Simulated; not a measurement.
# Na4ScNbSi3O12: results and run times by method

The system is a periodic cell of composition Na4ScNbSi3O12. A run at the r²SCAN level (42 atoms, 3×3×3 k mesh) finished in 4.4 min, on 1 thread of an Arm Neoverse V2.

Cell: 42 atoms, space group R3c, edges of 9.180 Å, angles of 60.3°, 13.10 Å³ per atom. Single points with forces, stress, populations and field gradients, run with an electronic-structure code. Settings: a 3×3×3 k mesh; no spin polarisation. Hardware for each run: 1 thread of an Arm Neoverse V2.

| Method | Basis | Gap (eV) | Pressure (GPa) | Largest force (eV/Å) | Wall time | Notes |
| --- | --- | --- | --- | --- | --- | --- |
| PBE | PAW, 420 eV | 2.67 | −2.0 | 0.483 | 2.6 min | also fields on a grid |
| r²SCAN | PAW, 500 eV | 2.99 | −6.1 | 0.550 | 4.4 min |  |

No cost ratio is given, since the runs differ in settings.

The r²SCAN run was launched with `dft run input.yaml --threads 1 --pin off --max-ram 2560MiB --backend cpu --events-out ev --progress --plain --runs-dir out`.

Times are wall-clock times, each measured once on a host shared with other jobs, which makes it rough. The program was a development build of December 2026, and later builds may differ in speed. Gaps are read on the k mesh, which can miss the band edges. Results belong to these settings; their convergence is not shown here.
